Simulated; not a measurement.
# What PBE and MP2 cost for C8H21GaO

C8H21GaO has 31 atoms, and is taken here as neutral and with spin multiplicity 1. A run at the MP2/def2-SVP level (263 basis functions) needed 10 s, on 4 threads of an AMD EPYC 7R43 (Zen 3), building on an earlier run. Every run below took under a minute.

Neighbour distances include: Ga–O 2.24 Å, Ga–C 2.01 Å, C–O 1.42 Å, C–C 1.53 to 1.54 Å. Single points, computed with an electronic-structure code. Settings: no search from other starts. Each one ran with 4 threads of an AMD EPYC 7R43 (Zen 3).
- PBE-D4 (def2-TZVP, 453 functions; started from an earlier run): 9.5 s; energy −2316.89044 hartree, HOMO–LUMO gap 4.96 eV
- r²SCAN-D4 (def2-TZVP, 453 functions; started from an earlier run): 15 s; energy −2317.45621 hartree, HOMO–LUMO gap 5.58 eV
- HF (6-31G, 150 functions): 3.0 s; energy −2312.77870 hartree, HOMO–LUMO gap 13.09 eV
- B3LYP-D4 (def2-TZVP, 453 functions; started from an earlier run): 19 s; energy −2317.81582 hartree, HOMO–LUMO gap 6.47 eV
- PBE0-D4 (def2-TZVP, 453 functions; started from an earlier run): 20 s; energy −2316.99003 hartree, HOMO–LUMO gap 6.98 eV
- MP2 (def2-SVP, 263 functions; 18 frozen orbitals; started from an earlier run): 10 s; energy −2314.31076 hartree, correlation energy −1.58515 hartree

No ratio to PBE-D4/def2-TZVP is drawn for the higher levels, because of different settings or a start from an earlier run.

The MP2/def2-SVP run was launched with `dft run in.yaml --threads 4 --pin off --events-out ev --progress --plain --max-ram 6963MiB`.

Each time is the wall time of a single run on a host shared with other jobs, which makes it rough. The times of the program are those of a development build of December 2026. The results hold for the settings shown, and need not be converged.
